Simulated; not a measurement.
# Timings for Li6Te2: PBE, PBE0 and more

Li6Te2 has 8 atoms, and is taken here as neutral and with spin multiplicity 3, which need not be its ground state. A run at the PBE0-D4/def2-TZVP level (184 basis functions) took 6.0 s, on 4 threads of an Intel Xeon Platinum 8581C (Emerald Rapids). Every run below took under ten seconds.

Neighbour distances: Li–Te 2.57 to 2.74 Å, Li–Li 2.73 to 3.15 Å. Single points, computed with an electronic-structure code. Settings: def2-TZVP (184 functions); unrestricted; no search from other starts; core potential. Hardware for each run: 4 threads of an Intel Xeon Platinum 8581C (Emerald Rapids).

| Method | Energy (hartree) | Wall time | Notes |
| --- | --- | --- | --- |
| PBE-D4 | −581.25745 | 2.6 s | started from an earlier run |
| r²SCAN-D4 | −581.59409 | 5.5 s | started from an earlier run |
| PBE0-D4 | −581.32683 | 6.0 s |  |

No ratio to PBE-D4 is drawn for r²SCAN-D4 or PBE0-D4, because of different settings or a start from an earlier run.

The PBE0-D4 run was launched with `dft run in.yaml --threads 4 --pin off --events-out ev --progress --plain --max-ram 3916MiB`.

Each time is the wall time of a single run on a shared host, where other jobs can slow it. The times of the program are those of a development build of December 2026. Results belong to these settings; their convergence is not shown here.
